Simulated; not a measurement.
# CH6Sn2: results and run times by method

CH6Sn2 (SMILES [SnH][CH2][SnH3]) has 9 atoms, and is taken here as neutral and with spin multiplicity 1. A run at the r²SCAN-D4/def2-SVP level (96 basis functions) took 3.6 s, on 1 thread of an Arm Neoverse V1.

Neighbour distances: Sn–C 2.16 to 2.24 Å, Sn–H 1.65 to 1.81 Å, C–H 1.09 Å. Single points, computed with an electronic-structure code. Each run used 1 thread of an Arm Neoverse V1.

| Method | Basis | Energy (hartree) | Wall time | Notes |
| --- | --- | --- | --- | --- |
| r²SCAN-D4 | def2-SVP (96 functions) | −470.33732 | 3.6 s | no search from other starts; core potential |
| HF | STO-3G (65 functions) | −11967.44988 | 1.6 s |  |

No cost ratio is given, since the runs differ in settings.

The r²SCAN-D4/def2-SVP run was launched with `dft run input.yaml --threads 1 --pin off --max-ram 2610MiB --events-out events.jsonl --progress --plain --runs-dir runs`.

Each time is the wall time of a single run on a host shared with other jobs, which makes it rough. The times of the program are those of a development build of December 2026. Unless noted, its times include a search for a lower state from other starts. Results belong to these settings; their convergence is not shown here.
